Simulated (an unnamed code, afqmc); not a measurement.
# Timings for GeSiS: PBE, CCSDT(Q) and more

GeSiS has 3 atoms, and is taken here as neutral and with spin multiplicity 3, which need not be its ground state. A run at the CCSDT(Q)/cc-pVDZ level (63 basis functions) finished in 80 s in the unnamed code, on 1 thread of an Arm Neoverse N1.

Neighbour distances: Ge–Si 2.31 Å, Si–S 1.94 Å. Single points, computed with the unnamed code. Settings: cc-pVDZ (63 functions); unrestricted. Each one ran with 1 thread of an Arm Neoverse N1.

| Method | Energy (hartree) | Correlation energy (hartree) | Wall time | Notes |
| --- | --- | --- | --- | --- |
| BLYP | −2764.70669 | – | 4.1 s |  |
| PBE | −2764.01674 | – | 4.4 s |  |
| r²SCAN | −2764.57859 | – | 12 s |  |
| HF | −2761.79179 | – | 2.8 s |  |
| B3LYP | −2764.71830 | – | 7.5 s |  |
| HSE06 | −2764.10769 | – | 8.0 s |  |
| ωB97M-V | −2764.48852 | – | 32 s |  |
| B2PLYP | −2763.95970 | – | 9.0 s | 24 frozen orbitals |
| RPA@PBE | −2762.21817 | −0.46541 | 9.5 s | 24 frozen orbitals |
| CCSD(T) | −2762.09959 | −0.30780 | 12 s | 24 frozen orbitals |
| CCSDT(Q) | −2762.10290 | −0.31111 | 80 s | 24 frozen orbitals |

No ratio to PBE is drawn for the higher levels, because of searches for a lower state. CCSDT(Q) lies 3.31 millihartree below CCSD(T).

The geometry is the same as above. Single point, run with afqmc (an in-house AFQMC program). Settings: cc-pVDZ (63 functions); unrestricted; 14 correlated electrons; integrals made beforehand. AFQMC/HF (phaseless, with the HF trial state; statistical error 2.25 millihartree) result: energy −2762.10229 hartree.

Another geometry was used too. Neighbour distances: Ge–Si 2.32 Å, Si–S 1.98 Å. The geometry need not be a minimum. Single points, computed with the unnamed code. Settings: unrestricted. Each run used 1 thread of an Arm Neoverse N1.

| Method | Basis | Energy (hartree) | Correlation energy (hartree) | Wall time | Notes |
| --- | --- | --- | --- | --- | --- |
| PBE | cc-pVDZ (63 functions) | −2764.01798 | – | 4.2 s |  |
| MP2 | 6-31G* (73 functions) | −2761.74592 | −0.25292 | 18 s | 24 frozen orbitals; also forces |

The CCSDT(Q)/cc-pVDZ run was launched with `dft run in.yaml --threads 1 --pin off --events-out ev --progress --plain --max-ram 2393MiB`.

Each time is the wall time of a single run on a host shared with other jobs, which makes it rough. The unnamed code was a development build of December 2026, and later builds may differ in speed. Unless noted, its times include a search for a lower state from other starts. Results belong to these settings; their convergence is not shown here.
